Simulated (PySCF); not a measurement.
# How long does B3LYP take for C3H6O2Si?

C3H6O2Si (SMILES C=C[SiH2]C(=O)O) has 12 atoms, and is taken here as neutral and with spin multiplicity 1. An NMR calculation at the B3LYP/pcSseg-1 level (139 basis functions) needed 9.7 s in PySCF, on 1 thread of an Arm Neoverse V1. Every run below took under a minute.

Neighbour distances include: Si–C 1.86 to 1.93 Å, C–O 1.20 to 1.34 Å, C–C 1.34 Å, Si–H 1.49 Å. NMR calculations, run with PySCF 2.14.0 (with in-house routines). Settings: pcSseg-1 (139 functions); density fitting.
- LDA: 14 s on 1 thread of an Arm Neoverse V1; mean C shielding 20.2 ppm, mean H shielding 24.85 ppm, HOMO–LUMO gap 4.47 eV
- PBE: 17 s on 1 thread of an Arm Neoverse V1; mean C shielding 26.7 ppm, mean H shielding 25.40 ppm, HOMO–LUMO gap 4.49 eV
- B3LYP: 9.7 s on 1 thread of an Arm Neoverse V1; mean C shielding 22.9 ppm, mean H shielding 25.70 ppm, HOMO–LUMO gap 6.53 eV
- PBE0: 8.2 s on 1 thread of an Arm Neoverse V2; mean C shielding 28.2 ppm, mean H shielding 25.47 ppm, HOMO–LUMO gap 6.98 eV

With matching settings and hardware, B3LYP took about 0.58 times as long as PBE. A ratio under one can come from fewer iterations or a quieter host. No ratio to PBE is drawn for PBE0, since the runs differ in hardware.

Times are wall-clock times, each measured once on a shared host, where other jobs can slow it. The results hold for the settings shown, and need not be converged.
